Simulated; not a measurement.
How long does CCSD(T) take for ZnAlH2OI?

ZnAlH2OI (SMILES [OH][Al]([ZnH])[I]) has 6 atoms, and is taken here as neutral and with spin multiplicity 1. A run at the CCSD(T)/def2-QZVPP level (369 basis functions) took 17 s, on one NVIDIA H100 GPU and 2 threads of an AMD EPYC 7R13 (Zen 3). Every run below took under a minute.

Neighbour distances include: Al–I 2.51 Å, Zn–Al 2.48 Å, Al–O 1.70 Å, Zn–H 1.56 Å. Single points, run with an electronic-structure code. Settings: core potential.

Method     Basis                       Energy (hartree)  Correlation energy (hartree)  HOMO–LUMO gap (eV)  Dipole (D)  Wall time  Hardware                                            Notes
LDA        def2-TZVPP (215 functions)  −2391.21503       –                             3.31                –           1.8 s      2 threads, AMD EPYC 7R13 (Zen 3)
BLYP-D4    def2-TZVPP (215 functions)  −2396.15265       –                             3.34                –           2.9 s      2 threads, AMD EPYC 7R13 (Zen 3)
B97M-V     def2-TZVPP (215 functions)  −2395.66508       –                             3.66                –           9.5 s      2 threads, AMD EPYC 7R13 (Zen 3)
r²SCAN-D4  def2-TZVPP (215 functions)  −2396.15898       –                             3.75                0.75        6.0 s      2 threads, AMD EPYC 7R13 (Zen 3)                    also forces
BHLYP-D4   def2-TZVPP (215 functions)  −2396.00240       –                             6.59                –           5.0 s      2 threads, AMD EPYC 7R13 (Zen 3)
HSE06-D4   def2-TZVPP (215 functions)  −2395.67989       –                             4.28                –           5.5 s      2 threads, AMD EPYC 7R13 (Zen 3)
PBE0-D4    def2-TZVPP (215 functions)  −2395.69264       –                             5.02                –           6.0 s      2 threads, AMD EPYC 7R13 (Zen 3)
PBE-QIDH   def2-TZVPP (215 functions)  −2395.19027       –                             –                   –           7.5 s      2 threads, AMD EPYC 7R13 (Zen 3)                    19 frozen orbitals
RPA@PBE    def2-TZVPP (215 functions)  −2394.25049       −1.75297                      –                   –           6.5 s      2 threads, AMD EPYC 7R13 (Zen 3)                    19 frozen orbitals
CCSD(T)    def2-TZVPP (215 functions)  −2393.86000       −1.28838                      –                   –           10 s       1 × NVIDIA H100 + 2 threads, AMD EPYC 7R13 (Zen 3)  19 frozen orbitals
CCSD(T)    def2-QZVPP (369 functions)  −2394.12958       −1.50546                      –                   –           17 s       1 × NVIDIA H100 + 2 threads, AMD EPYC 7R13 (Zen 3)  19 frozen orbitals

With matching settings and hardware, PBE0-D4/def2-TZVPP took about 3.3 times as long as LDA/def2-TZVPP, PBE-QIDH/def2-TZVPP about 4.1 times and RPA@PBE/def2-TZVPP about 3.6 times. No ratio to LDA/def2-TZVPP is drawn for r²SCAN-D4/def2-TZVPP, CCSD(T)/def2-TZVPP or CCSD(T)/def2-QZVPP, since the runs differ in hardware or settings.

Neighbour distances at the start include: Al–I 2.55 Å, Zn–Al 2.43 Å, Al–O 1.65 Å, Zn–H 1.57 Å. Geometry optimisation, computed with an electronic-structure code. Settings: def2-TZVP (178 functions); core potential. PBE0-D4 took 37 s on one NVIDIA H100 GPU and 2 threads of an AMD EPYC 7R13 (Zen 3). Result: energy −2395.69038 hartree, dipole 0.73 D.

The CCSD(T)/def2-QZVPP run was launched with:
    dft run in.yaml --threads 2 --pin off --events-out ev --progress --plain --max-ram 32768MiB --backend cuda --devices 0, --max-vram 18GiB

Times are wall-clock times, each measured once on a host shared with other jobs, which makes it rough. Other jobs may have used the GPU too. The program was a development build of December 2026, and later builds may differ in speed. Unless noted, its times include a search for a lower state from other starts. Results belong to these settings; their convergence is not shown here.
